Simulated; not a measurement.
# CH2PSi: results and run times by method

CH2PSi has 5 atoms, and is taken here with a charge of +1 and with spin multiplicity 3, which need not be its ground state. A run at the PBE0/def2-TZVPD level (141 basis functions) finished in 6.6 s, on 1 thread of an Intel Xeon 6975P-C (Granite Rapids). Every run below took under ten seconds.

Neighbour distances include: Si–P 2.52 Å, C–P 1.68 Å, Si–C 1.83 Å, P–H 1.57 Å. Single points, run with an electronic-structure code. Settings: unrestricted. Hardware for each run: 1 thread of an Intel Xeon 6975P-C (Granite Rapids).

| Method | Basis | Energy (hartree) | Wall time | Notes |
| --- | --- | --- | --- | --- |
| r²SCAN-D4 | def2-SVP (60 functions) | −669.39497 | 1.3 s | no search from other starts |
| PBE0 | def2-TZVPD (141 functions) | −669.43274 | 6.6 s |  |

No cost ratio is given, since the runs differ in settings.

The PBE0/def2-TZVPD run was launched with `dft run input.yaml --threads 1 --pin off --max-ram 2610MiB --events-out events.jsonl --progress --plain --runs-dir runs`.

Times are wall-clock times, each measured once on a host shared with other jobs, which makes it rough. The program was a development build of December 2026, and later builds may differ in speed. Unless noted, its times include a search for a lower state from other starts. The results hold for the settings shown, and need not be converged.
